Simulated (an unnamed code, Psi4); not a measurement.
How long does CCSD(T) take for CH4SSi?

CH4SSi (SMILES CS[SiH]) has 7 atoms, and is taken here as neutral and with spin multiplicity 1. A run at the CCSD(T)/def2-TZVPP level (171 basis functions) finished in 12 s in the unnamed code, on 4 threads of an Arm Neoverse V1.

Neighbour distances: Si–S 2.09 Å, C–S 1.81 Å, Si–H 1.52 Å, C–H 1.09 Å. Single points, computed with the unnamed code. Hardware for each run: 4 threads of an Arm Neoverse V1.

Method     Basis                        Energy (hartree)  Correlation energy (hartree)  HOMO–LUMO gap (eV)  Dipole (D)  Wall time  Notes
BLYP-D4    def2-TZVPP (171 functions)   −728.20103        –                             2.63                –           1.0 s
revPBE-D4  def2-TZVPP (171 functions)   −728.08908        –                             2.63                –           1.0 s
B97M-V     def2-TZVPP (171 functions)   −728.04012        –                             3.03                –           4.2 s
r²SCAN-D4  def2-TZVPP (171 functions)   −728.13173        –                             2.89                1.57        2.4 s      also forces
HF         aug-cc-pVDZ (113 functions)  −726.64675        –                             –                   1.35        0.85 s     also forces
BHLYP-D4   def2-TZVPP (171 functions)   −728.19000        –                             6.27                –           1.1 s
HSE06-D4   def2-TZVPP (171 functions)   −727.88929        –                             3.65                –           1.4 s
PBE0-D4    def2-TZVPP (171 functions)   −727.90595        –                             4.42                –           1.9 s
PBE-QIDH   def2-TZVPP (171 functions)   −727.71999        –                             –                   –           2.2 s      11 frozen orbitals
MP2        def2-QZVPP (317 functions)   −727.19123        −0.49438                      –                   –           7.0 s      11 frozen orbitals
RPA@PBE    def2-TZVPP (171 functions)   −727.45032        −0.81536                      –                   –           1.9 s      11 frozen orbitals
CCSD(T)    def2-TZVPP (171 functions)   −727.20205        −0.52692                      –                   –           12 s       11 frozen orbitals

On like hardware and at like settings, PBE-QIDH/def2-TZVPP took about 2.2 times as long as BLYP-D4/def2-TZVPP, RPA@PBE/def2-TZVPP about 1.9 times and CCSD(T)/def2-TZVPP about 12 times. No ratio to BLYP-D4/def2-TZVPP is drawn for r²SCAN-D4/def2-TZVPP or MP2/def2-QZVPP, since the runs differ in settings.

Another geometry was used too. Neighbour distances: Si–S 2.09 Å, C–S 1.81 Å, Si–H 1.53 Å, C–H 1.09 Å. Single points, run with Psi4 1.11. Settings: density fitting. Each run used 2 threads of an Intel Xeon 6975P-C (Granite Rapids).

Method     Basis                       Energy (hartree)  Correlation energy (hartree)  HOMO–LUMO gap (eV)  Dipole (D)  Notes
PBE-D4     def2-TZVPP (171 functions)  −727.84272        –                             2.60                1.53
r²SCAN-D4  def2-TZVPP (171 functions)  −728.13180        –                             2.89                1.57
ωB97M-V    def2-TZVPP (171 functions)  −728.14563        –                             8.44                1.43
MP2        def2-QZVPP (317 functions)  −727.19094        −0.49419                      –                   –           11 frozen orbitals; density fitting for correlation
CCSD(T)    def2-TZVPP (171 functions)  −727.20256        −0.52752                      –                   –           11 frozen orbitals; density fitting for correlation

No ratio to PBE-D4/def2-TZVPP is drawn for the higher levels, since the runs differ in settings.

The CCSD(T)/def2-TZVPP (unnamed code) run was launched with:
    dft run in.yaml --threads 4 --pin off --events-out ev --progress --plain --max-ram 10444MiB

Times are wall-clock times, each measured once on a shared host, where other jobs can slow it. The times of the unnamed code are those of a development build of December 2026. Unless noted, its times include a search for a lower state from other starts. The results hold for the settings shown, and need not be converged.
